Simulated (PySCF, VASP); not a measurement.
# BNH4: results and run times by method

The system is BNH4 in a periodic box. A run at the G₀W₀@PBE0 level (6 atoms, 1×1×1 k mesh) took 19 s in PySCF, on 2 threads of an Intel Xeon at 2.7 GHz, building on an earlier run.

Cell: 6 atoms, edges of 11.000, 12.000 and 11.000 Å, angles of 90°. Single points, run with PySCF 2.14.0. Settings: Gaussian basis pob-tzvp-rev2 (all-electron); a 1×1×1 k mesh; no spin polarisation; integrals read from an earlier run. Hardware for each run: 2 threads of an Intel Xeon at 2.7 GHz.
- RPA@PBE (2 frozen bands; time includes a second solve with a finite-size correction): 25 s; correlation energy −2.013 eV/atom
- G₀W₀@PBE0 (2 frozen bands): 19 s; gap 14.66 eV

No cost ratio is given, because of a start from an earlier run. The 14.66 eV of G₀W₀@PBE0 is a quasiparticle gap; its starting point has 9.91 eV.

Cell: 6 atoms, edges of 11.000, 12.000 and 11.000 Å, angles of 90°. Its atoms' positions may differ from those above. Single point with forces, computed with VASP 6.6.1. Settings: plane waves to 720 eV with PAW (B, H, N); a 1×1×1 k mesh; no spin polarisation. PBE result: gap 6.50 eV, largest force 1.167 eV/Å.

The forces show that the atoms are well away from equilibrium.

The G₀W₀@PBE0 run was launched with `OMP_NUM_THREADS=2 python -u run.py > log`.

Each time is the wall time of a single run on a shared host, where other jobs can slow it. Gaps lie between the cell's highest filled and lowest empty level on the k mesh. The results hold for the settings shown, and need not be converged.
